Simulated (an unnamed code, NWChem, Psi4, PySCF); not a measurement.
# How long does CCSD(T) take for CCl2?

CCl2 (SMILES Cl[C]Cl) has 3 atoms, and is taken here as neutral and with spin multiplicity 1. A run at the CCSD(T)/def2-TZVPP level (115 basis functions) took 16 s in the unnamed code, on 1 thread of an Arm Neoverse V1.

Neighbour distances: C–Cl 1.71 Å. Single points, run with the unnamed code.

| Method | Basis | Energy (hartree) | Correlation energy (hartree) | Wall time | Hardware | Notes |
| --- | --- | --- | --- | --- | --- | --- |
| PBE | STO-3G (23 functions) | −947.42492 | – | 0.80 s | 1 thread, Arm Neoverse V2 |  |
| SVWN5 | STO-3G (23 functions) | −944.46762 | – | 0.54 s | 1 thread, Arm Neoverse V2 |  |
| r²SCAN | STO-3G (23 functions) | −947.84443 | – | 2.2 s | 1 thread, Arm Neoverse V2 |  |
| HF | STO-3G (23 functions) | −946.42078 | – | 0.12 s | 1 thread, Arm Neoverse V2 |  |
| B3LYP | STO-3G (23 functions) | −947.85866 | – | 0.84 s | 1 thread, Arm Neoverse V2 |  |
| HSE06 | STO-3G (23 functions) | −947.54733 | – | 1.0 s | 1 thread, Arm Neoverse V2 |  |
| ωB97M-V | STO-3G (23 functions) | −947.97405 | – | 12 s | 1 thread, Arm Neoverse V2 |  |
| B2PLYP | STO-3G (23 functions) | −947.48611 | – | 1.0 s | 1 thread, Arm Neoverse V2 | 11 frozen orbitals |
| MP2 | STO-3G (23 functions) | −946.48534 | −0.06456 | 0.14 s | 1 thread, Arm Neoverse V2 | 11 frozen orbitals |
| RPA@PBE | STO-3G (23 functions) | −946.56142 | −0.16495 | 1.2 s | 1 thread, Arm Neoverse V2 | 11 frozen orbitals |
| CCSD(T) | STO-3G (23 functions) | −946.50890 | −0.08813 | 0.20 s | 1 thread, Arm Neoverse V2 | 11 frozen orbitals |
| CCSD(T) | def2-TZVPP (115 functions) | −957.37602 | −0.58293 | 16 s | 1 thread, Arm Neoverse V1 | 11 frozen orbitals |
| CCSDT | STO-3G (23 functions) | −946.50985 | −0.08907 | 0.32 s | 1 thread, Arm Neoverse V2 | 11 frozen orbitals |
| CCSDT(Q) | STO-3G (23 functions) | −946.50994 | −0.08916 | 0.50 s | 1 thread, Arm Neoverse V2 | 11 frozen orbitals |
| CCSDTQ | STO-3G (23 functions) | −946.50995 | −0.08917 | 10 s | 1 thread, Arm Neoverse V2 | 11 frozen orbitals |
| full CI | STO-3G (23 functions) | −946.50993 | – | 0.38 s | 1 thread, Arm Neoverse V2 | 11 frozen orbitals |

On like hardware and at like settings, ωB97M-V/STO-3G took about 5.3 times as long as r²SCAN/STO-3G, B2PLYP/STO-3G about 0.46 times and RPA@PBE/STO-3G about 0.56 times. A ratio under one can come from fewer iterations or a quieter host. No ratio to r²SCAN/STO-3G is drawn for some of the others, because of different hardware or settings or a very short run. CCSDTQ/STO-3G lies 1.05 millihartree below CCSD(T)/STO-3G.

The geometry is the same as above. Single points, computed with Psi4 1.11.

| Method | Basis | Energy (hartree) | Correlation energy (hartree) | HOMO–LUMO gap (eV) | Dipole (D) | Hardware | Notes |
| --- | --- | --- | --- | --- | --- | --- | --- |
| revPBE | def2-TZVPP (115 functions) | −958.26933 | – | 1.85 | 1.27 | 1 thread, Intel Xeon 6975P-C (Granite Rapids) |  |
| r²SCAN | def2-TZVPP (115 functions) | −958.35481 | – | 2.23 | 1.23 | 1 thread, Intel Xeon 6975P-C (Granite Rapids) | also forces |
| PBE0 | def2-TZVPP (115 functions) | −958.08763 | – | 4.16 | 1.22 | 1 thread, Intel Xeon 6975P-C (Granite Rapids) |  |
| DSD-PBEP86 | def2-TZVPP (115 functions) | −957.73519 | – | – | – | 1 thread, Intel Xeon Platinum 8375C (Ice Lake) | 11 frozen orbitals; density fitting for correlation |
| MP2 | cc-pVDZ-F12 (108 functions) | −957.25307 | −0.44954 | – | – | 1 thread, Intel Xeon Platinum 8488C (Sapphire Rapids) | 11 frozen orbitals; density fitting; density fitting for correlation |
| MP3 | def2-TZVPP (115 functions) | −957.34448 | −0.55140 | – | – | 1 thread, Intel Xeon Platinum 8375C (Ice Lake) | 11 frozen orbitals |
| CCSD(T) | def2-SVPD (74 functions) | −956.89837 | −0.45961 | – | – | 1 thread, Intel Xeon Platinum 8259CL (Cascade Lake) | 11 frozen orbitals |

The geometry is the same as above. Single points, computed with NWChem 7.3.0.

| Method | Basis | Energy (hartree) | Correlation energy (hartree) | HOMO–LUMO gap (eV) | Dipole (D) | Hardware | Notes |
| --- | --- | --- | --- | --- | --- | --- | --- |
| PBE-D2 | 3-21G | −953.28175 | – | – | – | 1 thread, AMD EPYC 9R45 (Zen 5) |  |
| r²SCAN | def2-SVP (50 functions) | −957.98937 | – | – | 1.46 | 1 thread, AMD EPYC 9R45 (Zen 5) |  |
| HF | def2-SVP (50 functions) | −956.42340 | – | 11.79 | 1.16 | 1 thread, AMD EPYC 7R43 (Zen 3) | also forces |
| B3LYP-D3(0) | 6-31G* (50 functions) | −958.37381 | – | – | 1.17 | 1 thread, Intel Xeon 6975P-C (Granite Rapids) |  |
| MP2 | cc-pVTZ (98 functions) | −957.32164 | −0.51511 | – | – | 1 thread, Intel Xeon 6975P-C (Granite Rapids) | 11 frozen orbitals |
| CCSD(T) | def2-SVPD (74 functions) | −956.89837 | −0.45961 | – | – | 1 thread, AMD EPYC 7R43 (Zen 3) | 11 frozen orbitals |

No ratio to PBE-D2/3-21G is drawn for the higher levels, since the runs differ in hardware or settings.

The geometry is the same as above. Single points, computed with PySCF 2.14.0. Settings: STO-6G (23 functions). Hardware for each run: 1 thread of an AMD EPYC 7R43 (Zen 3).

| Method | Energy (hartree) | Correlation energy (hartree) | HOMO–LUMO gap (eV) | Dipole (D) | Notes |
| --- | --- | --- | --- | --- | --- |
| PBE | −954.66239 | – | 1.70 | 0.61 |  |
| r²SCAN | −955.08491 | – | 2.21 | 0.55 |  |
| PBE0 | −954.78675 | – | 4.37 | 0.49 |  |
| B2PLYP | −954.70460 | – | – | – | 11 frozen orbitals |
| MP2 | −953.67189 | −0.06486 | – | – | 11 frozen orbitals |
| CISD | −953.68947 | −0.08245 | – | – | 11 frozen orbitals |
| CCSD(T) | −953.69587 | −0.08885 | – | – | 11 frozen orbitals |
| CCSDT | −953.69684 | −0.08982 | – | – | 11 frozen orbitals |

CCSDT lies 0.97 millihartree below CCSD(T).

The CCSD(T)/def2-TZVPP run was launched with `dft run run.yaml --threads 1 --pin off --max-ram 2610MiB --events-out events.jsonl --progress --plain --runs-dir runs`.

Times are wall-clock times, each measured once on a shared host, where other jobs can slow it. The unnamed code was a development build of December 2026, and later builds may differ in speed. Unless noted, its times include a search for a lower state from other starts. The results hold for the settings shown, and need not be converged.
